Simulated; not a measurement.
# How long does CCSD(T) take for C10H10Cl4HfN2?

C10H10Cl4HfN2 has 27 atoms, and is taken here as neutral and with spin multiplicity 1. A run at the CCSD(T)/def2-SVP level (322 basis functions) finished in 30 s, on one NVIDIA H100 GPU and 2 threads of an AMD EPYC 7R13 (Zen 3), building on an earlier run.

Neighbour distances include: Hf–Cl 2.38 to 2.44 Å, Hf–N 2.43 Å, C–N 1.35 Å, C–C 1.39 to 1.40 Å. Single points, computed with an electronic-structure code. Settings: no search from other starts; core potential; started from an earlier run. Hardware for each run: one NVIDIA H100 GPU and 2 threads of an AMD EPYC 7R13 (Zen 3).

| Method | Basis | Energy (hartree) | Correlation energy (hartree) | HOMO–LUMO gap (eV) | Wall time | Notes |
| --- | --- | --- | --- | --- | --- | --- |
| PBE-D4 | def2-SVP (322 functions) | −2383.52851 | – | 3.43 | 3.9 s |  |
| r²SCAN-D4 | def2-TZVP (620 functions) | −2385.65931 | – | 3.93 | 5.5 s | density fitting |
| B3LYP-D4 | def2-TZVP (620 functions) | −2386.15804 | – | 5.18 | 3.2 s | density fitting |
| PBE0-D4 | def2-SVP (322 functions) | −2383.68727 | – | 5.61 | 5.5 s |  |
| MP2 | def2-TZVP (620 functions) | −2382.49123 | −2.99947 | – | 6.0 s | 32 frozen orbitals |
| CCSD(T) | def2-SVP (322 functions) | −2380.91189 | −2.58582 | – | 30 s | 32 frozen orbitals |

No ratio to PBE-D4/def2-SVP is drawn for the higher levels, because of different settings or a start from an earlier run.

The CCSD(T)/def2-SVP run was launched with `dft run in.yaml --threads 2 --pin off --events-out ev --progress --plain --max-ram 22528MiB --backend cuda --devices 0, --max-vram 18GiB`.

Each time is the wall time of a single run on a host shared with other jobs, which makes it rough. Other jobs may have used the GPU too. The times of the program are those of a development build of December 2026. Results belong to these settings; their convergence is not shown here.
